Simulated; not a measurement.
CHBrLiSi: results and run times by method

CHBrLiSi has 5 atoms, and is taken here with a charge of +1 and with spin multiplicity 1. A run at the r²SCAN-D4/def2-SVP level (78 basis functions) needed 6.3 s, on 1 thread of an AMD EPYC (Zen 3). Every run below took under ten seconds.

Neighbour distances include: C–Br 1.96 Å, Li–Br 2.46 Å, Si–C 1.78 Å, Li–Si 2.78 Å. Single points, run with an electronic-structure code. Each run used 1 thread of an AMD EPYC (Zen 3).

Method     Basis                    Energy (hartree)  Wall time  Notes
r²SCAN-D4  def2-SVP (78 functions)  −2909.08410       6.3 s      no search from other starts
HF         STO-3G (38 functions)    −2875.42120       0.92 s

No cost ratio is given, since the runs differ in settings.

The r²SCAN-D4/def2-SVP run was launched with:
    dft run input.yaml --threads 1 --pin off --max-ram 2610MiB --events-out events.jsonl --progress --plain --runs-dir runs

Each time is the wall time of a single run on a host shared with other jobs, which makes it rough. The times of the program are those of a development build of December 2026. Unless noted, its times include a search for a lower state from other starts. Results belong to these settings; their convergence is not shown here.
